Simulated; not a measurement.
# C4H5FO: results and run times by method

C4H5FO (SMILES CC1OC1=CF) has 11 atoms, and is taken here as neutral and with spin multiplicity 1. A run at the CCSD(T)/def2-TZVPP level (256 basis functions) needed 3.9 min, on 4 threads of an Arm Neoverse V1.

Neighbour distances: C–F 1.34 Å, C–O 1.35 to 1.47 Å, C–C 1.31 to 1.49 Å, C–H 1.08 to 1.09 Å. Single points, run with an electronic-structure code. Each run used 4 threads of an Arm Neoverse V1.

| Method | Basis | Energy (hartree) | Correlation energy (hartree) | HOMO–LUMO gap (eV) | Dipole (D) | Wall time | Notes |
| --- | --- | --- | --- | --- | --- | --- | --- |
| PBE-D4 | def2-TZVPP (256 functions) | −330.18506 | – | 5.24 | 1.51 | 2.5 s | also forces |
| r²SCAN-D4 | def2-TZVPP (256 functions) | −330.38041 | – | 5.75 | 1.57 | 4.8 s | also forces |
| B3LYP-D4 | def2-TZVPP (256 functions) | −330.56440 | – | 7.04 | 1.56 | 4.5 s | also forces |
| PBE0-D4 | def2-TZVPP (256 functions) | −330.19324 | – | 7.54 | – | 2.7 s |  |
| ωB97X-V | def2-TZVPP (256 functions) | −330.44531 | – | 12.04 | – | 7.5 s |  |
| B2PLYP | def2-TZVPP (256 functions) | −330.30502 | – | – | – | 6.0 s | 6 frozen orbitals |
| MP2 | def2-QZVPP (492 functions) | −329.94787 | −1.21021 | – | – | 26 s | 6 frozen orbitals |
| CCSD(T) | def2-TZVPP (256 functions) | −329.92453 | −1.20143 | – | – | 3.9 min | 6 frozen orbitals |

With matching settings and hardware, r²SCAN-D4/def2-TZVPP took about 1.9 times as long as PBE-D4/def2-TZVPP, and B3LYP-D4/def2-TZVPP about 1.8 times. No ratio to PBE-D4/def2-TZVPP is drawn for the other higher levels, since the runs differ in settings.

The CCSD(T)/def2-TZVPP run was launched with `dft run in.yaml --threads 4 --pin off --events-out ev --progress --plain --max-ram 10444MiB`.

Times are wall-clock times, each measured once on a shared host, where other jobs can slow it. The times of the program are those of a development build of December 2026. Unless noted, its times include a search for a lower state from other starts. The results hold for the settings shown, and need not be converged.
